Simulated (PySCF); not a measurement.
# The cost of calculations on C6H12AlNO

C6H12AlNO (SMILES N#CCC1CCC[O+]1[AlH3-]) has 21 atoms, and is taken here as neutral and with spin multiplicity 1. An NMR calculation at the PBE0/pcSseg-1 level (220 basis functions) finished in 91 s in PySCF, on 1 thread of an Arm Neoverse N1.

Neighbour distances include: Al–O 1.99 Å, C–O 1.45 Å, C–N 1.16 Å, C–C 1.46 to 1.53 Å. NMR calculations, run with PySCF 2.14.0 (with in-house routines). Settings: pcSseg-1 (220 functions); density fitting. Hardware for each run: 1 thread of an Arm Neoverse N1.
- PBE0 (continuum solvent, water): 91 s; mean C shielding 122.6 ppm, mean H shielding 27.99 ppm, HOMO–LUMO gap 8.06 eV
- WP04: 92 s; mean C shielding 110.8 ppm, mean H shielding 28.63 ppm, HOMO–LUMO gap 6.61 eV

No cost ratio is given, since the runs differ in settings.

Each time is the wall time of a single run on a host shared with other jobs, which makes it rough. Results belong to these settings; their convergence is not shown here.
